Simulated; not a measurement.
# How long does PBE0 take for ZnH2Cl2?

ZnH2Cl2 has 5 atoms, and is taken here as neutral and with spin multiplicity 1. A geometry optimisation at the PBE0-D4/def2-SVP level (77 basis functions) finished in 28 s, on 1 thread of an Arm Neoverse V1. Every run below took under a minute.

Neighbour distances at the start: Zn–Cl 2.10 to 2.20 Å, H–H 0.72 Å. No bond of normal length joins ZnCl2 and H2, which come within 2.47 Å. Geometry optimisation, computed with an electronic-structure code. Settings: def2-SVP (77 functions). PBE0-D4 took 28 s on 1 thread of an Arm Neoverse V1. Result: energy −2699.97556 hartree, dipole 0.73 D.

Neighbour distances at the start: Zn–Cl 2.06 to 2.19 Å, H–H 0.73 Å. No bond of normal length joins ZnCl2 and H2, which come within 2.41 Å. Geometry optimisation, run with an electronic-structure code. Settings: def2-SVP (77 functions). LDA took 11 s on 1 thread of an Arm Neoverse V1. Result: energy −2694.60953 hartree, dipole 1.10 D.

The PBE0-D4 run was launched with `dft run input.yaml --threads 1 --pin off --max-ram 2048MiB --backend cpu --events-out ev --progress --plain --runs-dir out`.

Each time is the wall time of a single run on a shared host, where other jobs can slow it. The program was a development build of December 2026, and later builds may differ in speed. Unless noted, its times include a search for a lower state from other starts. Results belong to these settings; their convergence is not shown here.
